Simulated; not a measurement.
# The cost of calculations on Ga15HO24

The system is a supercell of composition Ga15HO24 with a charge of −2 per cell. A run at the HSE06 level (40 atoms, 1×1×1 shifted k mesh) needed 38 s, on 8 threads of an Arm Neoverse V2, building on an earlier run. Every run below took under a minute.

Cell: 40 atoms, edges of 5.399, 10.798 and 10.798 Å, angles of 55.9°, 10.06 Å³ per atom. Single points with forces, run with an electronic-structure code. Settings: a 1×1×1 shifted k mesh; no spin polarisation. Hardware for each run: 8 threads of an Arm Neoverse V2.
- PBE (plane waves to 550 eV with PAW (an earlier set)): 5.0 s; gap 3.30 eV, largest force 0.013 eV/Å
- r²SCAN (plane waves to 500 eV with PAW (an earlier set)): 6.1 s; gap 3.92 eV, largest force 0.375 eV/Å
- HSE06 (plane waves to 420 eV with PAW (an earlier set); started from an earlier run; also populations and analysis of states): 38 s; gap 5.11 eV, largest force 0.549 eV/Å

No ratio to PBE is drawn for r²SCAN or HSE06, since the runs differ in settings. At one k point in this cell, the results of HSE06 may be off.

The HSE06 run was launched with `dft run input.yaml --threads 8 --pin off --max-ram 18841MiB --backend cpu --events-out ev --progress --plain --runs-dir out`.

Each time is the wall time of a single run on a host shared with other jobs, which makes it rough. The program was a development build of December 2026, and later builds may differ in speed. Gaps lie between the cell's highest filled and lowest empty level on the k mesh. The 1×1×1 mesh is coarse, and a denser one would cost more. The results hold for the settings shown, and need not be converged.
